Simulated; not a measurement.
# Timings for CH3AlClI: PBE, CCSD(T) and more

CH3AlClI has 7 atoms, and is taken here with a charge of +1 and with spin multiplicity 2. A run at the CCSD(T)/def2-SVP level (91 basis functions) needed 2.5 min, on 1 thread of an Arm Neoverse V1.

Neighbour distances: Al–I 2.47 Å, Al–Cl 2.09 Å, Al–C 1.93 Å, C–H 1.09 Å. Single points, computed with an electronic-structure code. Settings: def2-SVP (91 functions); unrestricted; core potential. Each run used 1 thread of an Arm Neoverse V1.

| Method | Energy (hartree) | Correlation energy (hartree) | Wall time | Notes |
| --- | --- | --- | --- | --- |
| PBE | −1039.37780 | – | 52 s |  |
| revPBE | −1039.66659 | – | 44 s |  |
| r²SCAN | −1039.80915 | – | 82 s |  |
| HF | −1037.24836 | – | 15 s |  |
| B3LYP | −1039.89949 | – | 63 s |  |
| BHLYP | −1039.69746 | – | 43 s |  |
| PBE0 | −1039.46807 | – | 60 s |  |
| B2PLYP | −1039.17180 | – | 47 s | 15 frozen orbitals |
| MP2 | −1037.67669 | −0.42833 | 17 s | 15 frozen orbitals |
| CCSD(T) | −1037.73235 | −0.48399 | 2.5 min | 15 frozen orbitals |

No ratio to PBE is drawn for the higher levels, because of different settings or searches for a lower state. MP2 gives 88 % of the correlation energy of CCSD(T).

The CCSD(T) run was launched with `dft run job.yaml --threads 1 --pin off --max-ram 2610MiB --events-out events.jsonl --progress --plain --runs-dir runs`.

Times are wall-clock times, each measured once on a host shared with other jobs, which makes it rough. The times of the program are those of a development build of December 2026. Unless noted, its times include a search for a lower state from other starts. Results belong to these settings; their convergence is not shown here.
